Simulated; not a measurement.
# The cost of calculations on Zr3H12O12

Zr3H12O12 has 27 atoms, and is taken here with a charge of −1 and with spin multiplicity 2. A run at the PBE0-D4/def2-TZVP level (564 basis functions) needed 16 s, on one NVIDIA H100 GPU and 2 threads of an AMD EPYC 7R13 (Zen 3). Every run below took under a minute.

Neighbour distances: Zr–Zr 3.61 to 3.70 Å, Zr–O 1.93 to 2.40 Å, O–H 0.97 to 0.99 Å. Single points, computed with an electronic-structure code. Settings: def2-TZVP (564 functions); unrestricted; no search from other starts; density fitting; core potential. Hardware for each run: one NVIDIA H100 GPU and 2 threads of an AMD EPYC 7R13 (Zen 3).
- PBE-D4 (started from an earlier run): 18 s; energy −1051.49696 hartree
- PBE0-D4: 16 s; energy −1051.37984 hartree
- ωB97X-V (started from an earlier run): 34 s; energy −1051.96394 hartree

No ratio to PBE-D4 is drawn for PBE0-D4 or ωB97X-V, because of different settings or a start from an earlier run. The highest filled level lies above zero in at least one run, where the extra charge is then held only by the finite basis.

The PBE0-D4 run was launched with `dft run in.yaml --threads 2 --pin off --events-out ev --progress --plain --max-ram 32768MiB --backend cuda --devices 0, --max-vram 18GiB`.

Times are wall-clock times, each measured once on a host shared with other jobs, which makes it rough. Other jobs may have used the GPU too. The times of the program are those of a development build of December 2026. Results belong to these settings; their convergence is not shown here.
